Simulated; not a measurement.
# Timings for CH10SeSi3: r²SCAN, CCSD(T) and more

CH10SeSi3 (SMILES [SiH3][Se]C([SiH3])[SiH3]) has 15 atoms, and is taken here as neutral and with spin multiplicity 1. A run at the CCSD(T)/def2-SVP level (150 basis functions) needed 37 s, on 2 threads of an Intel Xeon at 2.7 GHz. Every run below took under a minute.

Neighbour distances include: Si–Se 2.30 Å, C–Se 2.01 Å, Si–C 1.90 Å, Si–H 1.50 to 1.51 Å. Single points, run with an electronic-structure code. Hardware for each run: 2 threads of an Intel Xeon at 2.7 GHz.

| Method | Basis | Energy (hartree) | Correlation energy (hartree) | Wall time | Notes |
| --- | --- | --- | --- | --- | --- |
| MP2 | def2-TZVPP (345 functions) | −3311.22743 | −0.83749 | 21 s | 25 frozen orbitals |
| CCSD(T) | def2-SVP (150 functions) | −3310.52733 | −0.78799 | 37 s | 25 frozen orbitals |

No ratio is drawn from the two times, since the runs differ in settings.

Another geometry was used too. Neighbour distances include: Si–Se 2.26 Å, C–Se 2.00 Å, Si–C 1.90 to 1.91 Å, Si–H 1.46 to 1.47 Å. Single point, run with an electronic-structure code. Settings: def2-SVP (150 functions); no search from other starts. r²SCAN-D4 took 3.3 s on 2 threads of an Intel Xeon at 2.7 GHz. Result: energy −3313.44560 hartree.

The CCSD(T)/def2-SVP run was launched with `dft run input.yaml --threads 2 --pin off --max-ram 5220MiB --events-out events.jsonl --progress --plain --runs-dir runs`.

Each time is the wall time of a single run on a host shared with other jobs, which makes it rough. The program was a development build of December 2026, and later builds may differ in speed. Unless noted, its times include a search for a lower state from other starts. Results belong to these settings; their convergence is not shown here.
